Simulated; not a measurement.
# How long does RPA@PBE take for Cd4S5?

Cd4S5 has 9 atoms, and is taken here as neutral and with spin multiplicity 1. A run at the RPA@PBE/def2-SVP level (214 basis functions) finished in 22 s, on 4 threads of an Intel Xeon at 2.5 GHz, building on an earlier run. Every run below took under five minutes.

Neighbour distances: Cd–Cd 2.78 to 3.54 Å, Cd–S 2.49 to 3.00 Å, S–S 2.09 to 2.11 Å. Single points, computed with an electronic-structure code. Settings: no search from other starts; core potential; started from an earlier run. Hardware for each run: 4 threads of an Intel Xeon at 2.5 GHz.

| Method | Basis | Energy (hartree) | Correlation energy (hartree) | HOMO–LUMO gap (eV) | Wall time | Notes |
| --- | --- | --- | --- | --- | --- | --- |
| PBE-D4 | def2-SVP (214 functions) | −2660.60997 | – | 1.32 | 7.0 s |  |
| r²SCAN-D4 | def2-TZVP (345 functions) | −2662.36611 | – | 1.53 | 28 s |  |
| PBE0-D4 | def2-SVP (214 functions) | −2660.70655 | – | 2.78 | 17 s |  |
| B2PLYP | def2-TZVP (345 functions) | −2661.03062 | – | – | 62 s | 25 frozen orbitals |
| MP2 | def2-SVP (214 functions) | −2656.57171 | −2.13477 | – | 20 s | 25 frozen orbitals |
| RPA@PBE | def2-SVP (214 functions) | −2657.31645 | −3.03702 | – | 22 s | 25 frozen orbitals |

No ratio to PBE-D4/def2-SVP is drawn for the higher levels, because of different settings or a start from an earlier run.

The RPA@PBE/def2-SVP run was launched with `dft run in.yaml --threads 4 --pin off --events-out ev --progress --plain --max-ram 4787MiB`.

Each time is the wall time of a single run on a shared host, where other jobs can slow it. The program was a development build of December 2026, and later builds may differ in speed. Results belong to these settings; their convergence is not shown here.
